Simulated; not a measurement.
# GeSiH2O2Br at 4 levels of theory: results, times and hardware

GeSiH2O2Br (SMILES O[SiH](Br)[O+]=[Ge]) has 7 atoms, and is taken here with a charge of +1 and with spin multiplicity 1. A run at the CCSD(T)/def2-SVP level (120 basis functions) finished in 11 s, on 2 threads of an Intel Xeon 6975P-C (Granite Rapids). Every run below took under a minute.

Neighbour distances include: Si–Br 2.18 Å, Ge–O 1.70 Å, Si–O 1.63 to 1.74 Å, Si–H 1.47 Å. Single points, computed with an electronic-structure code. Each run used 2 threads of an Intel Xeon 6975P-C (Granite Rapids).
- PBE0 (def2-TZVPD, 252 functions; also forces): 9.0 s; energy −5091.43429 hartree, HOMO–LUMO gap 4.21 eV
- MP2 (def2-TZVPP, 228 functions; 25 frozen orbitals): 5.1 s; energy −5088.67898 hartree, correlation energy −1.05987 hartree
- CCSD(T) (def2-SVP, 120 functions; 25 frozen orbitals): 11 s; energy −5087.64707 hartree, correlation energy −0.91472 hartree

No ratio to PBE0/def2-TZVPD is drawn for MP2/def2-TZVPP or CCSD(T)/def2-SVP, since the runs differ in settings.

Another geometry was used too. Neighbour distances include: Si–Br 2.16 Å, Ge–O 1.61 Å, Si–O 1.59 to 1.78 Å, Si–H 1.44 Å. Single point, run with an electronic-structure code. Settings: def2-SVP (120 functions); no search from other starts. r²SCAN-D4 took 1.4 s on 2 threads of an Intel Xeon 6975P-C (Granite Rapids). Result: energy −5091.28614 hartree, HOMO–LUMO gap 3.18 eV.

The CCSD(T)/def2-SVP run was launched with `dft run input.yaml --threads 2 --pin off --max-ram 4350MiB --events-out events.jsonl --progress --plain --runs-dir runs`.

Each time is the wall time of a single run on a shared host, where other jobs can slow it. The times of the program are those of a development build of December 2026. Unless noted, its times include a search for a lower state from other starts. The results hold for the settings shown, and need not be converged.
